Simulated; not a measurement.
Ru3H at 3 levels of theory: results, times and hardware

Ru3H has 4 atoms, and is taken here with a charge of −1 and with spin multiplicity 3, which need not be its ground state. A run at the PBE0-D4/def2-TZVPD level (129 basis functions) took 17 s, on 4 threads of an Arm Neoverse V2. Every run below took under a minute.

Neighbour distances: Ru–Ru 2.22 to 2.59 Å, Ru–H 1.56 Å. Single points, computed with an electronic-structure code. Settings: def2-TZVPD (129 functions); unrestricted; no search from other starts; core potential. Each run used 4 threads of an Arm Neoverse V2.

Method     Energy (hartree)  Wall time  Notes
PBE-D4     −285.35029        7.5 s      started from an earlier run
r²SCAN-D4  −285.34946        20 s       started from an earlier run
PBE0-D4    −285.15630        17 s

No ratio to PBE-D4 is drawn for r²SCAN-D4 or PBE0-D4, because of different settings or a start from an earlier run. The highest filled level lies above zero in at least one run, where the extra charge is then held only by the finite basis. ⟨S²⟩ of the unrestricted determinant reaches 4.13, against 2.00 for a pure spin state.

The PBE0-D4 run was launched with:
    dft run in.yaml --threads 4 --pin off --events-out ev --progress --plain --max-ram 3916MiB

Times are wall-clock times, each measured once on a host shared with other jobs, which makes it rough. The program was a development build of December 2026, and later builds may differ in speed. The results hold for the settings shown, and need not be converged.
